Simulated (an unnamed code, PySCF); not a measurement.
# What r²SCAN cost for CH10NPSi2

CH10NPSi2 (SMILES CN[SiH2][SiH2]P) has 15 atoms, and is taken here as neutral and with spin multiplicity 1.

Neighbour distances include: Si–P 2.25 Å, Si–Si 2.32 Å, Si–N 1.72 Å, C–N 1.44 Å. Single points, computed with the unnamed code. Each run used 2 threads of an Intel Xeon at 2.7 GHz.

| Method | Basis | Energy (hartree) | Wall time | Notes |
| --- | --- | --- | --- | --- |
| r²SCAN-D4 | def2-SVP (132 functions) | −1018.71696 | 2.4 s | no search from other starts |
| HF | STO-3G (47 functions) | −1005.11778 | 0.47 s |  |

No cost ratio is given, since the runs differ in settings.

Another geometry was used too. Neighbour distances include: Si–P 2.24 Å, Si–Si 2.31 Å, Si–N 1.72 Å, C–N 1.44 Å. TDDFT calculation with polarisability, run with PySCF 2.14.0 (with in-house routines). Settings: def2-SVPD (192 functions); density fitting; PBE0 (6 singlets and 2 triplets). Result: lowest singlet excitation 5.10 eV, HOMO–LUMO gap 6.36 eV.

The r²SCAN-D4/def2-SVP run was launched with `dft run input.yaml --threads 2 --pin off --max-ram 5220MiB --events-out events.jsonl --progress --plain --runs-dir runs`.

Times are wall-clock times, each measured once on a shared host, where other jobs can slow it. The times of the unnamed code are those of a development build of December 2026. Unless noted, its times include a search for a lower state from other starts. The results hold for the settings shown, and need not be converged.
